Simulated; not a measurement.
# What r²SCAN and HSE06 cost for Pb32Se31

The system is a supercell of composition Pb32Se31. A run at the HSE06 level (63 atoms, 1×1×1 shifted k mesh) finished in 82 s, on one NVIDIA GB300 GPU and 8 threads of an Arm Neoverse V2.

Cell: 63 atoms, edges of 12.200 Å, angles of 90°, 28.82 Å³ per atom. Single points with forces, populations and analysis of states, run with an electronic-structure code. Settings: a 1×1×1 shifted k mesh; no spin polarisation; symmetry off. Each one ran with one NVIDIA GB300 GPU and 8 threads of an Arm Neoverse V2.
- r²SCAN (plane waves to 500 eV with PAW): 9.2 s; gap 1.27 eV, largest force 0.089 eV/Å
- HSE06 (plane waves to 420 eV with PAW): 82 s; gap 1.52 eV, largest force 0.068 eV/Å

No cost ratio is given, since the runs differ in settings.

The HSE06 run was launched with `dft run in.yaml --threads 8 --pin off --max-ram 118750MiB --runs-dir r --events-out ev --progress --plain --backend cuda --devices 0,`.

Each time is the wall time of a single run on a host shared with other jobs, which makes it rough. Other jobs may have used the GPU too. The times of the program are those of a development build of December 2026. Gaps lie between the cell's highest filled and lowest empty level on the k mesh. The results hold for the settings shown, and need not be converged.
